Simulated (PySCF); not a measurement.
[The picture that belongs here is missing.]

Figure 1: CH3FS2Si, SMILES `[SiH3]F.S=C=S`. Density of the complex less the densities of the two fragments at the same geometry, ±0.001 e/Å³ (orange: gain, blue: loss). Fragment A: FH3Si (atoms 1–5); fragment B: CS2.

PySCF calculation, HF/def2-SVPD, gas phase; geometry: GFN2-xTB.

Input script:

```python
import numpy as np
from pyscf import gto, scf, dft
from pyscf.scf import atom_ks, atom_hf
from scipy.linalg import block_diag
from pyscf.dispersion import dftd3

def solve(mol, dm0=None, hcore=None):
    mf = scf.UHF(mol) if mol.spin else scf.RHF(mol)
    mf = mf.density_fit(auxbasis='def2-universal-jkfit')
    mf.conv_tol, mf.max_cycle = 1e-9, 80
    if hcore is not None:
        mf.get_hcore = lambda *args: hcore
    mf.kernel(dm0)
    if not mf.converged:
        mf = mf.newton().run(mf.mo_coeff, mf.mo_occ, max_cycle=30)
    assert mf.converged, 'SCF not converged'
    return mf

mol = gto.M(atom='''
Si    -2.54918     0.00599    -0.04400
F     -1.41578    -1.12341     0.11102
H     -2.24875     0.66541    -1.30466
H     -2.38206     0.86476     1.11717
H     -3.80720    -0.72161    -0.05407
S      0.90679     1.67569     0.01850
C      1.48995     0.23846    -0.00316
S      2.08877    -1.18897    -0.02616
''', basis='def2-svpd', charge=0, spin=0, verbose=4)
mol_a = gto.M(atom='''
Si    -2.54918     0.00599    -0.04400
F     -1.41578    -1.12341     0.11102
H     -2.24875     0.66541    -1.30466
H     -2.38206     0.86476     1.11717
H     -3.80720    -0.72161    -0.05407
ghost-S      0.90679     1.67569     0.01850
ghost-C      1.48995     0.23846    -0.00316
ghost-S      2.08877    -1.18897    -0.02616
''', basis='def2-svpd', charge=0, spin=0, verbose=4)
mol_b = gto.M(atom='''
ghost-Si    -2.54918     0.00599    -0.04400
ghost-F     -1.41578    -1.12341     0.11102
ghost-H     -2.24875     0.66541    -1.30466
ghost-H     -2.38206     0.86476     1.11717
ghost-H     -3.80720    -0.72161    -0.05407
S      0.90679     1.67569     0.01850
C      1.48995     0.23846    -0.00316
S      2.08877    -1.18897    -0.02616
''', basis='def2-svpd', charge=0, spin=0, verbose=4)
ab, a, b = solve(mol), solve(mol_a), solve(mol_b)
e_int = ab.e_tot - a.e_tot - b.e_tot
print('counterpoise-corrected interaction energy / kcal/mol', e_int * 627.5095)
def disp(atoms, charge):
    m = gto.M(atom=atoms, charge=charge, basis='sto-3g', spin=None, unit='Bohr', verbose=0)
    return dftd3.DFTD3Dispersion(m, xc='hf', version='d3bj').get_dispersion()['energy']
e_disp = disp(mol._atom, mol.charge) - disp(mol._atom[:5], mol_a.charge) - disp(mol._atom[5:], mol_b.charge)
print('D3(BJ) part / kcal/mol', e_disp * 627.5095)
# spherically averaged free atoms, for the promolecule
atm = scf.atom_hf.get_atm_nrhf(mol)
pro = block_diag(*[(atm[a[0]][2] * atm[a[0]][3]) @ atm[a[0]][2].T for a in mol._atom])
np.savez('result.npz', e_int=e_int, e_disp=e_disp, dm_a=a.make_rdm1(), dm_b=b.make_rdm1(), c=ab.mo_coeff, occ=ab.mo_occ, eps=ab.mo_energy, pro=pro, d=[f.dip_moment(verbose=0) for f in (ab, a, b)])
```

Run with:

```sh
OMP_NUM_THREADS=1 python input.py
```

12 s on 1 thread of Intel(R) Xeon(R) Processor @ 2.30GHz, with other jobs on the host, peak memory 0.32 GiB

**How is the density rearranged on binding?**

Hirshfeld charges show almost no net transfer (under 0.005 e). S6 gains most density (−0.021 e in charge) and S8 loses most (+0.015 e); 0.04 e is displaced in all, which induces a dipole of 0.34 D.

**What is the interaction energy, and which contacts carry it?**

The counterpoise-corrected interaction energy of the frozen fragments is +1.1 kcal/mol without dispersion correction and −1.8 kcal/mol with D3(BJ). Contacts: F2···C7, contact, 3.21 Å, ρ = 0.005 a.u.; H3···S6, contact, 3.57 Å, ρ = 0.004 a.u.; H4···S6, contact, 3.56 Å, ρ = 0.004 a.u.
